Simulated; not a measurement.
# Timings for C4H8GeO4: PBE, PBE0 and more

C4H8GeO4 has 17 atoms, and is taken here with a charge of +1 and with spin multiplicity 2. A run at the PBE0-D4/def2-TZVP level (344 basis functions) finished in 9.0 s, on one NVIDIA H100 GPU and 2 threads of an AMD EPYC 7R13 (Zen 3). Every run below took under a minute.

Neighbour distances include: Ge–O 1.85 Å, C–O 1.22 to 1.33 Å, C–C 1.50 Å, Ge–H 1.52 Å. Single points, run with an electronic-structure code. Settings: unrestricted. Hardware for each run: one NVIDIA H100 GPU and 2 threads of an AMD EPYC 7R13 (Zen 3).
- PBE-D4 (def2-TZVP, 344 functions; no search from other starts; started from an earlier run): 4.2 s; energy −2534.26433 hartree
- PBE0-D4 (def2-TZVP, 344 functions; no search from other starts): 9.0 s; energy −2534.29905 hartree
- ωB97X-V (pcseg-2, 395 functions; density fitting; also forces): 9.5 s; energy −2534.72757 hartree

No ratio to PBE-D4/def2-TZVP is drawn for PBE0-D4/def2-TZVP or ωB97X-V/pcseg-2, since the runs differ in settings.

The starting geometry is the same as above. Geometry optimisation, run with an electronic-structure code. Settings: def2-SVP (184 functions); unrestricted; no search from other starts. r²SCAN-D4 took 20 s on one NVIDIA H100 GPU and 2 threads of an AMD EPYC 7R13 (Zen 3). Result: energy −2534.04332 hartree.

The PBE0-D4/def2-TZVP run was launched with `dft run in.yaml --threads 2 --pin off --events-out ev --progress --plain --max-ram 22528MiB --backend cuda --devices 0, --max-vram 18GiB`.

Times are wall-clock times, each measured once on a shared host, where other jobs can slow it. Other jobs may have used the GPU too. The program was a development build of December 2026, and later builds may differ in speed. Unless noted, its times include a search for a lower state from other starts. The results hold for the settings shown, and need not be converged.
